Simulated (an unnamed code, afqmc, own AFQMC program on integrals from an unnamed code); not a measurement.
# What PBE and CCSD(T) cost for COPt

COPt has 3 atoms, and is taken here with a charge of +1 and with spin multiplicity 2. A run at the CCSD(T)/def2-QZVPP level (202 basis functions) took 37 s in the unnamed code, on one NVIDIA H100 GPU and 1 thread of an AMD EPYC 7R13 (Zen 3). Every run below took under a minute.

Neighbour distances: Pt–C 1.92 Å, C–O 1.14 Å. Single points, run with the unnamed code. Settings: unrestricted; core potential.

| Method | Basis | Energy (hartree) | Correlation energy (hartree) | Wall time | Hardware | Notes |
| --- | --- | --- | --- | --- | --- | --- |
| PBE | def2-TZVP (102 functions) | −232.31113 | – | 11 s | 1 thread, AMD EPYC 7R13 (Zen 3) |  |
| r²SCAN | def2-TZVP (102 functions) | −232.37615 | – | 24 s | 1 thread, AMD EPYC 7R13 (Zen 3) |  |
| B3LYP | def2-TZVP (102 functions) | −232.42787 | – | 4.5 s | 1 thread, AMD EPYC 7R13 (Zen 3) |  |
| PBE0 | def2-TZVP (102 functions) | −232.25297 | – | 7.0 s | 1 thread, AMD EPYC 7R13 (Zen 3) |  |
| ωB97M-V | def2-TZVP (102 functions) | −232.27464 | – | 33 s | 1 thread, AMD EPYC 7R13 (Zen 3) |  |
| B2PLYP | def2-TZVP (102 functions) | −232.08379 | – | 12 s | 1 thread, AMD EPYC 7R13 (Zen 3) | 6 frozen orbitals |
| CCSD(T) | def2-TZVPP (118 functions) | −231.62235 | −0.68304 | 18 s | 1 × NVIDIA H100 + 1 thread, AMD EPYC 7R13 (Zen 3) | 6 frozen orbitals |
| CCSD(T) | def2-QZVPP (202 functions) | −231.67032 | −0.72524 | 37 s | 1 × NVIDIA H100 + 1 thread, AMD EPYC 7R13 (Zen 3) | 6 frozen orbitals |
| CCSDT(Q) | def2-SVP (60 functions) | −231.31102 | −0.52147 | 32 s | 1 × NVIDIA H100 + 1 thread, AMD EPYC 7R13 (Zen 3) | 6 frozen orbitals |

No ratio to PBE/def2-TZVP is drawn for the higher levels, because of different hardware or settings or searches for a lower state.

The geometry is the same as above. Single point, run with afqmc (an in-house AFQMC program). Settings: def2-SVP (60 functions); unrestricted; 19 correlated electrons; integrals made beforehand. AFQMC/HF (phaseless, with the HF trial state; statistical error 2.13 millihartree) result: energy −231.31184 hartree.

The CCSD(T)/def2-QZVPP run was launched with `dft run in.yaml --threads 1 --pin off --events-out ev --progress --plain --max-ram 16896MiB --backend cuda --devices 0, --max-vram 18GiB`.

Each time is the wall time of a single run on a shared host, where other jobs can slow it. Other jobs may have used the GPU too. The times of the unnamed code are those of a development build of December 2026. Unless noted, its times include a search for a lower state from other starts. Results belong to these settings; their convergence is not shown here.
